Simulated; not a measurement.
# CH4AlFSe at 2 levels of theory: results, times and hardware

CH4AlFSe (SMILES [CH3][Al]([F])[SeH]) has 8 atoms, and is taken here as neutral and with spin multiplicity 3, which need not be its ground state. A run at the PBE0/def2-TZVPD level (213 basis functions) needed 74 s, on 2 threads of an Arm Neoverse V2. Every run below took under five minutes.

Neighbour distances include: Al–Se 2.32 Å, Al–F 1.68 Å, Al–C 1.94 Å, Se–H 1.47 Å. Single point, computed with an electronic-structure code. Settings: def2-TZVPD (213 functions); unrestricted. PBE0 took 74 s on 2 threads of an Arm Neoverse V2. Result: energy −2783.80898 hartree.

Another geometry was used too. Neighbour distances include: Al–Se 2.32 Å, Al–F 1.66 Å, Al–C 1.98 Å, Se–H 1.44 Å. Single point, computed with an electronic-structure code. Settings: def2-SVP (98 functions); unrestricted; no search from other starts. r²SCAN-D4 took 6.6 s on 2 threads of an Arm Neoverse V2. Result: energy −2783.69392 hartree.

The PBE0/def2-TZVPD run was launched with `dft run input.yaml --threads 2 --pin off --max-ram 4350MiB --events-out events.jsonl --progress --plain --runs-dir runs`.

Each time is the wall time of a single run on a shared host, where other jobs can slow it. The program was a development build of December 2026, and later builds may differ in speed. Unless noted, its times include a search for a lower state from other starts. Results belong to these settings; their convergence is not shown here.
